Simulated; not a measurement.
# The cost of calculations on InAl47N47

The system is a supercell of composition InAl47N47 with a charge of +3 per cell. A run at the HSE06 level (95 atoms, 1×1×1 shifted k mesh) finished in 90 s, on 8 threads of an Intel Xeon 6975P-C (Granite Rapids).

Cell: 95 atoms, edges of 10.842, 10.842 and 10.035 Å, angles of 90°, 90° and 120°, 10.75 Å³ per atom. Single points with forces, computed with an electronic-structure code. Settings: a 1×1×1 shifted k mesh; no spin polarisation. Each one ran with 8 threads of an Intel Xeon 6975P-C (Granite Rapids).

| Method | Basis | Gap (eV) | Largest force (eV/Å) | Wall time |
| --- | --- | --- | --- | --- |
| r²SCAN | PAW (an earlier set), 500 eV | 2.43 | 0.204 | 10 s |
| HSE06 | PAW (an earlier set), 420 eV | 3.13 | 0.326 | 90 s |

No cost ratio is given, since the runs differ in settings.

The HSE06 run was launched with `dft run input.yaml --threads 8 --pin off --max-ram 18841MiB --backend cpu --events-out ev --progress --plain --runs-dir out`.

Times are wall-clock times, each measured once on a shared host, where other jobs can slow it. The program was a development build of December 2026, and later builds may differ in speed. Gaps lie between the cell's highest filled and lowest empty level on the k mesh. The results hold for the settings shown, and need not be converged.
